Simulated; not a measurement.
# What PBE and CCSD(T) cost for C2H4BO

C2H4BO has 8 atoms, and is taken here with a charge of −1 and with spin multiplicity 1. A run at the CCSD(T)/def2-TZVPPD level (219 basis functions) finished in 90 s, on 2 threads of an Arm Neoverse V1. Every run below took under five minutes.

Neighbour distances: C–C 1.35 Å, B–C 1.48 to 1.83 Å, O–H 0.96 to 1.01 Å, C–H 1.08 to 1.21 Å. No bond of normal length joins C2H2B and H2O, which come within 1.86 Å. Single points, computed with an electronic-structure code. Settings: def2-TZVPPD (219 functions). Each run used 2 threads of an Arm Neoverse V1.

| Method | Energy (hartree) | Correlation energy (hartree) | HOMO–LUMO gap (eV) | Wall time | Notes |
| --- | --- | --- | --- | --- | --- |
| PBE-D4 | −178.42457 | – | – | 2.8 s |  |
| r²SCAN-D4 | −178.53860 | – | – | 4.5 s |  |
| B3LYP-D4 | −178.66098 | – | – | 3.3 s |  |
| PBE0-D4 | −178.43007 | – | 4.28 | 3.1 s |  |
| ωB97M-V | −178.57193 | – | – | 10 s |  |
| CCSD(T) | −178.27485 | −0.74834 | – | 90 s | 4 frozen orbitals |

At the same numerical settings on the same kind of machine, r²SCAN-D4 took about 1.6 times as long as PBE-D4, ωB97M-V about 3.6 times and CCSD(T) about 33 times.

The CCSD(T) run was launched with `dft run in.yaml --threads 2 --pin off --events-out ev --progress --plain --max-ram 4352MiB`.

Times are wall-clock times, each measured once on a shared host, where other jobs can slow it. The times of the program are those of a development build of December 2026. Unless noted, its times include a search for a lower state from other starts. Results belong to these settings; their convergence is not shown here.
